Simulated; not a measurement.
# Timings for CH5LiSSi: PBE, CCSD(T) and more

CH5LiSSi has 9 atoms, and is taken here as neutral and with spin multiplicity 1. A run at the CCSD(T)/def2-TZVPP level (204 basis functions) needed 29 s, on 2 threads of an Intel Xeon 6975P-C (Granite Rapids). Every run below took under a minute.

Neighbour distances include: Si–C 1.70 Å, Li–S 2.47 Å, Li–C 1.93 Å, S–H 1.34 to 1.35 Å. Single points, run with an electronic-structure code. Settings: def2-TZVPP (204 functions). Each one ran with 2 threads of an Intel Xeon 6975P-C (Granite Rapids).

| Method | Energy (hartree) | Correlation energy (hartree) | HOMO–LUMO gap (eV) | Wall time | Notes |
| --- | --- | --- | --- | --- | --- |
| PBE-D4 | −735.89444 | – | – | 2.5 s |  |
| r²SCAN-D4 | −736.20712 | – | – | 4.0 s |  |
| B3LYP-D4 | −736.35808 | – | – | 2.3 s |  |
| PBE0-D4 | −735.96142 | – | 4.68 | 2.3 s |  |
| ωB97M-V | −736.20833 | – | – | 6.5 s |  |
| CCSD(T) | −735.26759 | −0.61222 | – | 29 s | 11 frozen orbitals |

On like hardware and at like settings, r²SCAN-D4 took about 1.6 times as long as PBE-D4, ωB97M-V about 2.6 times and CCSD(T) about 12 times.

The CCSD(T) run was launched with `dft run in.yaml --threads 2 --pin off --events-out ev --progress --plain --max-ram 4352MiB`.

Each time is the wall time of a single run on a shared host, where other jobs can slow it. The program was a development build of December 2026, and later builds may differ in speed. Unless noted, its times include a search for a lower state from other starts. The results hold for the settings shown, and need not be converged.
